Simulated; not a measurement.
# What PBE and CCSD(T) cost for BSi2H5

BSi2H5 has 8 atoms, and is taken here as neutral and with spin multiplicity 1. A run at the CCSD(T)/def2-TZVPP level (185 basis functions) needed 26 s, on 2 threads of an Arm Neoverse V2. Every run below took under a minute.

Neighbour distances: Si–Si 2.20 Å, B–Si 1.91 Å, Si–H 1.49 to 1.70 Å, B–H 1.19 to 1.36 Å. Single points, computed with an electronic-structure code. Settings: def2-TZVPP (185 functions). Each one ran with 2 threads of an Arm Neoverse V2.
- PBE-D4: 1.8 s; energy −606.42284 hartree
- r²SCAN-D4: 3.9 s; energy −606.68729 hartree
- B3LYP-D4: 2.6 s; energy −606.82057 hartree
- PBE0-D4: 2.6 s; energy −606.47935 hartree, HOMO–LUMO gap 3.73 eV
- ωB97M-V: 8.5 s; energy −606.68225 hartree
- CCSD(T) (11 frozen orbitals): 26 s; energy −605.78683 hartree, correlation energy −0.43303 hartree

With matching settings and hardware, r²SCAN-D4 took about 2.2 times as long as PBE-D4, ωB97M-V about 4.7 times and CCSD(T) about 14 times.

The CCSD(T) run was launched with `dft run in.yaml --threads 2 --pin off --events-out ev --progress --plain --max-ram 4352MiB`.

Each time is the wall time of a single run on a host shared with other jobs, which makes it rough. The program was a development build of December 2026, and later builds may differ in speed. Unless noted, its times include a search for a lower state from other starts. Results belong to these settings; their convergence is not shown here.
